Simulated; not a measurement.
# C3H9ClSi at 11 levels of theory: results, times and hardware

C3H9ClSi (SMILES C[SiH2]C(C)Cl) has 14 atoms, and is taken here as neutral and with spin multiplicity 1. A run at the CCSD(T)/def2-TZVPP level (303 basis functions) took 6.7 min, on 4 threads of an AMD EPYC 9R14 (Zen 4). Every run below took under ten minutes.

Neighbour distances include: C–Cl 1.80 Å, Si–C 1.87 to 1.89 Å, C–C 1.51 Å, Si–H 1.49 Å. Single points, run with an electronic-structure code. Each one ran with 4 threads of an AMD EPYC 9R14 (Zen 4).

| Method | Basis | Energy (hartree) | Correlation energy (hartree) | HOMO–LUMO gap (eV) | Dipole (D) | Wall time | Notes |
| --- | --- | --- | --- | --- | --- | --- | --- |
| LDA | def2-TZVPP (303 functions) | −865.70860 | – | 5.85 | – | 1.4 s |  |
| revPBE-D4 | def2-TZVPP (303 functions) | −869.36030 | – | 5.99 | – | 2.0 s |  |
| B97M-V | def2-TZVPP (303 functions) | −869.32185 | – | 6.61 | – | 7.0 s |  |
| r²SCAN-D4 | def2-TZVPP (303 functions) | −869.38002 | – | 6.52 | 1.71 | 4.0 s | also forces |
| BHLYP-D4 | def2-TZVPP (303 functions) | −869.44658 | – | 10.39 | – | 3.1 s |  |
| HSE06-D4 | def2-TZVPP (303 functions) | −869.07405 | – | 7.49 | – | 3.3 s |  |
| PBE0-D4 | def2-TZVPP (303 functions) | −869.09704 | – | 8.27 | – | 3.2 s |  |
| B2PLYP | def2-TZVPP (303 functions) | −869.14022 | – | – | – | 5.5 s | 13 frozen orbitals |
| MP2 | def2-QZVPP (581 functions) | −868.29610 | −0.91141 | – | – | 23 s | 13 frozen orbitals |
| RPA@PBE | def2-TZVPP (303 functions) | −868.76457 | −1.46436 | – | – | 5.5 s | 13 frozen orbitals |
| CCSD(T) | def2-TZVPP (303 functions) | −868.31040 | −0.95312 | – | – | 6.7 min | 13 frozen orbitals |

At the same numerical settings on the same kind of machine, B2PLYP/def2-TZVPP took about 3.8 times as long as LDA/def2-TZVPP, RPA@PBE/def2-TZVPP about 3.8 times and CCSD(T)/def2-TZVPP about 280 times. No ratio to LDA/def2-TZVPP is drawn for r²SCAN-D4/def2-TZVPP or MP2/def2-QZVPP, since the runs differ in settings.

The CCSD(T)/def2-TZVPP run was launched with `dft run in.yaml --threads 4 --pin off --events-out ev --progress --plain --max-ram 10444MiB`.

Each time is the wall time of a single run on a host shared with other jobs, which makes it rough. The times of the program are those of a development build of December 2026. Unless noted, its times include a search for a lower state from other starts. The results hold for the settings shown, and need not be converged.
